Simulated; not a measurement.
# The cost of calculations on C3H5S

C3H5S has 9 atoms, and is taken here with a charge of +1 and with spin multiplicity 1. A run at the CCSD(T)/def2-TZVPP level (205 basis functions) took 61 s, on 2 threads of an Arm Neoverse V2.

Neighbour distances: C–C 1.23 to 1.34 Å, S–H 1.34 to 1.38 Å, C–H 1.07 to 1.10 Å. No bond of normal length joins C3H2 and H3S, which come within 2.60 Å. Single points, computed with an electronic-structure code. Settings: def2-TZVPP (205 functions). Each one ran with 2 threads of an Arm Neoverse V2.

| Method | Energy (hartree) | Correlation energy (hartree) | HOMO–LUMO gap (eV) | Wall time | Notes |
| --- | --- | --- | --- | --- | --- |
| PBE-D4 | −514.75900 | – | – | 2.1 s |  |
| r²SCAN-D4 | −514.97945 | – | – | 4.1 s |  |
| B3LYP-D4 | −515.11657 | – | – | 2.6 s |  |
| PBE0-D4 | −514.79281 | – | 3.00 | 2.8 s |  |
| ωB97M-V | −514.99505 | – | – | 9.5 s |  |
| CCSD(T) | −514.34236 | −0.70831 | – | 61 s | 8 frozen orbitals |

With matching settings and hardware, r²SCAN-D4 took about 2.0 times as long as PBE-D4, ωB97M-V about 4.6 times and CCSD(T) about 30 times.

The CCSD(T) run was launched with `dft run in.yaml --threads 2 --pin off --events-out ev --progress --plain --max-ram 4352MiB`.

Each time is the wall time of a single run on a shared host, where other jobs can slow it. The program was a development build of December 2026, and later builds may differ in speed. Unless noted, its times include a search for a lower state from other starts. Results belong to these settings; their convergence is not shown here.
